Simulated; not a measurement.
# How long does HSE06 take for PNF2?

The system is a crystal of composition PNF2. A run at the HSE06 level (8 atoms, 4×4×4 k mesh) took 33 s, on one NVIDIA H100 GPU and 2 threads of an AMD EPYC 7R13 (Zen 3). Every run below took under five minutes.

Cell: 8 atoms, space group Cmc2_1, edges of 4.912, 4.912 and 4.907 Å, angles of 90°, 90° and 63.1°, 13.20 Å³ per atom. Single points with forces, stress and bands on a path, run with an electronic-structure code. Settings: no spin polarisation.
- PBE (plane waves to 420 eV with PAW; 6×6×6 mesh): 12 s on 2 threads of an AMD EPYC 7R13 (Zen 3); gap 5.97 eV, pressure 6.0 GPa, largest force 0.599 eV/Å
- r²SCAN (plane waves to 500 eV with PAW; 6×6×6 mesh): 13 s on 2 threads of an AMD EPYC 7R13 (Zen 3); gap 6.62 eV, pressure 0.7 GPa, largest force 0.047 eV/Å
- HSE06 (plane waves to 420 eV with PAW; 4×4×4 mesh): 33 s on one NVIDIA H100 GPU and 2 threads of an AMD EPYC 7R13 (Zen 3); gap 7.66 eV, pressure 0.6 GPa, largest force 0.319 eV/Å
- PBE0 (plane waves to 420 eV with PAW; 4×4×4 mesh; also fields on a grid): 30 s on one NVIDIA H100 GPU and 2 threads of an AMD EPYC 7R13 (Zen 3); gap 8.43 eV, pressure 0.5 GPa, largest force 0.316 eV/Å

No ratio to PBE is drawn for r²SCAN, HSE06 or PBE0, since the runs differ in hardware or settings.

Starting cell: 8 atoms, space group Cmc2_1, edges of 5.103, 5.103 and 4.949 Å, angles of 90°, 90° and 63.2°, 14.38 Å³ per atom. Relaxation of cell and atoms, computed with an electronic-structure code. Further output: fields on a grid. Settings: plane waves to 500 eV with PAW; a 6×6×6 k mesh; no spin polarisation. r²SCAN+rVV10 took 3.0 min on 2 threads of an AMD EPYC 7R13 (Zen 3). Result: relaxed volume 13.20 Å³/atom, gap 6.54 eV.

The r²SCAN+rVV10 run was launched with `dft run input.yaml --threads 2 --pin off --max-ram 29491MiB --backend cpu --events-out ev --progress --plain --runs-dir out`.

Each time is the wall time of a single run on a shared host, where other jobs can slow it. Other jobs may have used the GPU too. The program was a development build of December 2026, and later builds may differ in speed. Gaps are read on the k mesh, which can miss the band edges. Results belong to these settings; their convergence is not shown here.
